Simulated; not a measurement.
The cost of calculations on CH5ClInN

CH5ClInN (SMILES C[NH][InH][Cl]) has 9 atoms, and is taken here as neutral and with spin multiplicity 1. A run at the CCSD(T)/def2-TZVPP level (224 basis functions) finished in 30 s, on 4 threads of an Intel Xeon 6975P-C (Granite Rapids). Every run below took under a minute.

Neighbour distances include: In–Cl 2.34 Å, In–N 1.99 Å, C–N 1.45 Å, In–H 1.69 Å. Single points, run with an electronic-structure code. Settings: core potential. Each run used 4 threads of an Intel Xeon 6975P-C (Granite Rapids).

Method      Basis                       Energy (hartree)  Correlation energy (hartree)  HOMO–LUMO gap (eV)  Dipole (D)  Wall time  Notes
BLYP-D4     def2-TZVPP (224 functions)  −746.21751        –                             3.62                –           1.0 s
revPBE-D4   def2-TZVPP (224 functions)  −746.24859        –                             3.72                –           0.95 s
B97M-V      def2-TZVPP (224 functions)  −746.17156        –                             3.97                –           3.4 s
r²SCAN-D4   def2-TZVPP (224 functions)  −746.28183        –                             4.16                3.19        1.9 s      also forces
HSE06-D4    def2-TZVPP (224 functions)  −746.02047        –                             4.85                –           1.7 s
PBE0-D4     def2-TZVPP (224 functions)  −746.03536        –                             5.61                –           1.4 s
r²SCAN0-D4  def2-TZVPP (224 functions)  −746.23376        –                             5.94                –           2.1 s
B2PLYP      def2-TZVPP (224 functions)  −745.86906        –                             –                   –           2.5 s      11 frozen orbitals
MP2         def2-QZVPP (416 functions)  −745.15555        −1.10319                      –                   –           9.0 s      11 frozen orbitals
RPA@PBE     def2-TZVPP (224 functions)  −745.34124        −1.36594                      –                   –           2.8 s      11 frozen orbitals
CCSD(T)     def2-TZVPP (224 functions)  −744.96608        −0.93293                      –                   –           30 s       11 frozen orbitals

At the same numerical settings on the same kind of machine, B2PLYP/def2-TZVPP took about 2.5 times as long as BLYP-D4/def2-TZVPP, RPA@PBE/def2-TZVPP about 2.8 times and CCSD(T)/def2-TZVPP about 30 times. No ratio to BLYP-D4/def2-TZVPP is drawn for r²SCAN-D4/def2-TZVPP or MP2/def2-QZVPP, since the runs differ in settings.

The CCSD(T)/def2-TZVPP run was launched with:
    dft run in.yaml --threads 4 --pin off --events-out ev --progress --plain --max-ram 10444MiB

Each time is the wall time of a single run on a shared host, where other jobs can slow it. The times of the program are those of a development build of December 2026. Unless noted, its times include a search for a lower state from other starts. The results hold for the settings shown, and need not be converged.
